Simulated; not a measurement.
The cost of calculations on C4H11BGe

C4H11BGe (SMILES BC1C[CH]([GeH3])C1) has 17 atoms, and is taken here as neutral and with spin multiplicity 1. A run at the CCSD(T)/def2-SVP level (157 basis functions) took 1.8 min, on 2 threads of an Intel Xeon at 2.5 GHz (Skylake/Cascade Lake). Every run below took under five minutes.

Neighbour distances include: Ge–C 1.95 Å, C–C 1.55 Å, B–C 1.60 Å, Ge–H 1.53 to 1.61 Å. Single points, computed with an electronic-structure code. Each run used 2 threads of an Intel Xeon at 2.5 GHz (Skylake/Cascade Lake).

Method   Basis                       Energy (hartree)  Correlation energy (hartree)  Wall time  Notes
MP2      def2-TZVPP (357 functions)  −2258.97897       −1.06917                      48 s       14 frozen orbitals
CCSD(T)  def2-SVP (157 functions)    −2258.44721       −0.99559                      1.8 min    14 frozen orbitals

No cost ratio is given, since the runs differ in settings.

Another geometry was used too. Neighbour distances include: Ge–C 1.97 Å, C–C 1.54 Å, B–C 1.57 Å, Ge–H 1.50 Å. Single point, computed with an electronic-structure code. Settings: def2-SVP (157 functions); no search from other starts. r²SCAN-D4 took 7.2 s on 2 threads of an Intel Xeon at 2.5 GHz (Skylake/Cascade Lake). Result: energy −2260.30420 hartree, HOMO–LUMO gap 4.98 eV.

The CCSD(T)/def2-SVP run was launched with:
    dft run input.yaml --threads 2 --pin off --max-ram 5220MiB --events-out events.jsonl --progress --plain --runs-dir runs

Each time is the wall time of a single run on a shared host, where other jobs can slow it. The times of the program are those of a development build of December 2026. Unless noted, its times include a search for a lower state from other starts. Results belong to these settings; their convergence is not shown here.
